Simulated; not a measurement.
# Timings for C4H5ClGe: HF and r²SCAN

C4H5ClGe (SMILES C#C[C]([GeH3])=CCl) has 11 atoms, and is taken here as neutral and with spin multiplicity 1. A run at the r²SCAN-D4/def2-SVP level (131 basis functions) finished in 1.5 s, on 4 threads of an Arm Neoverse V1. Every run below took under ten seconds.

Neighbour distances include: Ge–C 1.97 Å, C–Cl 1.71 Å, C–C 1.20 to 1.41 Å, Ge–H 1.49 Å. Single points, run with an electronic-structure code. Each run used 4 threads of an Arm Neoverse V1.
- r²SCAN-D4 (def2-SVP, 131 functions; no search from other starts): 1.5 s; energy −2691.88128 hartree
- HF (STO-3G, 52 functions): 0.24 s; energy −2658.75298 hartree

No ratio is drawn from the two times, since the runs differ in settings.

The r²SCAN-D4/def2-SVP run was launched with `dft run input.yaml --threads 4 --pin off --max-ram 7830MiB --events-out events.jsonl --progress --plain --runs-dir runs`.

Each time is the wall time of a single run on a shared host, where other jobs can slow it. The times of the program are those of a development build of December 2026. Unless noted, its times include a search for a lower state from other starts. The results hold for the settings shown, and need not be converged.
